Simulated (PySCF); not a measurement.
The cost of calculations on C3H7AsBN

C3H7AsBN (SMILES C#CCB(N)[AsH2]) has 13 atoms, and is taken here as neutral and with spin multiplicity 1. A run at the PBE0/def2-TZVP level (245 basis functions) needed 14 s in PySCF, on 1 thread of an AMD EPYC 7B13 (Zen 3). Every run below took under a minute.

Neighbour distances include: B–As 2.03 Å, C–C 1.20 to 1.45 Å, B–N 1.38 Å, B–C 1.60 Å. NMR calculation, run with PySCF 2.14.0 (with in-house routines). Settings: pcSseg-1 (161 functions); density fitting; continuum solvent, tetrahydrofuran. ωB97X-D took 20 s on 1 thread of an AMD EPYC 7B13 (Zen 3). Result: mean C shielding 126.9 ppm, mean H shielding 29.00 ppm, HOMO–LUMO gap 10.79 eV.

The geometry is the same as above. Single point, computed with PySCF 2.14.0 (with in-house routines). Settings: def2-TZVP (245 functions); density fitting; continuum solvent, tetrahydrofuran. PBE0 took 14 s on 1 thread of an AMD EPYC 7B13 (Zen 3). Result: energy −2433.55158 hartree, HOMO–LUMO gap 7.09 eV, dipole 3.96 D.

Times are wall-clock times, each measured once on a shared host, where other jobs can slow it. Results belong to these settings; their convergence is not shown here.
